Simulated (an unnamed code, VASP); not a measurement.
What PBE and HSE06 cost for TaN

The system is a crystal of composition TaN. A relaxation of cell and atoms at the HSE06 level (2 atoms, 8×8×8 k mesh) finished in 63 s in the unnamed code, on 4 threads of an Arm Neoverse V1.

Starting cell: 2 atoms, space group Fm-3m, edges of 3.111 Å, angles of 60°, 10.65 Å³ per atom. Relaxations of cell and atoms, computed with the unnamed code. Settings: no spin polarisation. Hardware for each run: 4 threads of an Arm Neoverse V1.

Method  Basis        k mesh    Relaxed volume (Å³/atom)  Gap (eV)  Wall time
LDA     PAW, 420 eV  16×16×16  10.28                     none      7.1 s
PBE     PAW, 420 eV  16×16×16  10.77                     none      7.7 s
r²SCAN  PAW, 500 eV  16×16×16  10.62                     none      7.5 s
HSE06   PAW, 420 eV  8×8×8     10.51                     none      63 s

No ratio to PBE is drawn for r²SCAN or HSE06, since the runs differ in settings.

Another cell: 2 atoms, space group Fm-3m, edges of 3.127 Å, angles of 60°, 10.81 Å³ per atom. Single points, computed with VASP 6.6.1. Settings: plane waves to 520 eV with PAW (N, Ta_pv); no spin polarisation.

Method    k mesh    Gap (eV)  Pressure (GPa)  Hardware                                               Notes
PBEsol+U  10×10×10  none      1.9             1 MPI rank, Intel Xeon Platinum 8259CL (Cascade Lake)  U = 4 eV on Ta
r²SCAN+U  10×10×10  none      7.5             1 MPI rank, Intel Xeon Platinum 8259CL (Cascade Lake)  U = 4 eV on Ta
HSE06     7×7×7     none      −10.5           1 MPI rank, Intel Xeon

The HSE06 (unnamed code) run was launched with:
    dft run input.yaml --threads 4 --pin off --max-ram 10240MiB --backend cpu --events-out ev --progress --plain --runs-dir out

Each time is the wall time of a single run on a host shared with other jobs, which makes it rough. The unnamed code was a development build of December 2026, and later builds may differ in speed. The results hold for the settings shown, and need not be converged.
